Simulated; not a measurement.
# How long does CCSD(T) take for Al6H6?

Al6H6 has 12 atoms, and is taken here with a charge of −1 and with spin multiplicity 2. A run at the CCSD(T)/def2-SVPD level (192 basis functions) needed 97 s, on 4 threads of an Arm Neoverse V2, building on an earlier run. Every run below took under five minutes.

Neighbour distances: Al–Al 2.51 to 2.83 Å, Al–H 1.60 Å. Single points, computed with an electronic-structure code. Settings: unrestricted; no search from other starts; started from an earlier run. Each one ran with 4 threads of an Arm Neoverse V2.

| Method | Basis | Energy (hartree) | Correlation energy (hartree) | Wall time | Notes |
| --- | --- | --- | --- | --- | --- |
| BLYP-D4 | def2-TZVPD (312 functions) | −1458.32607 | – | 26 s |  |
| PBE-D4 | def2-TZVPD (312 functions) | −1457.52640 | – | 14 s | also forces |
| r²SCAN-D4 | def2-TZVPD (312 functions) | −1458.17627 | – | 32 s |  |
| HF | def2-TZVPD (312 functions) | −1455.05928 | – | 72 s |  |
| PBE0-D4 | def2-TZVPD (312 functions) | −1457.66293 | – | 34 s |  |
| MP2 | def2-TZVPD (312 functions) | −1455.56962 | −0.51034 | 19 s | 30 frozen orbitals |
| CCSD(T) | def2-SVPD (192 functions) | −1455.11149 | −0.54796 | 97 s | 30 frozen orbitals |

No ratio to PBE-D4/def2-TZVPD is drawn for the higher levels, since the runs differ in settings.

The CCSD(T)/def2-SVPD run was launched with `dft run in.yaml --threads 4 --pin off --events-out ev --progress --plain --max-ram 4787MiB`.

Times are wall-clock times, each measured once on a shared host, where other jobs can slow it. The times of the program are those of a development build of December 2026. The results hold for the settings shown, and need not be converged.
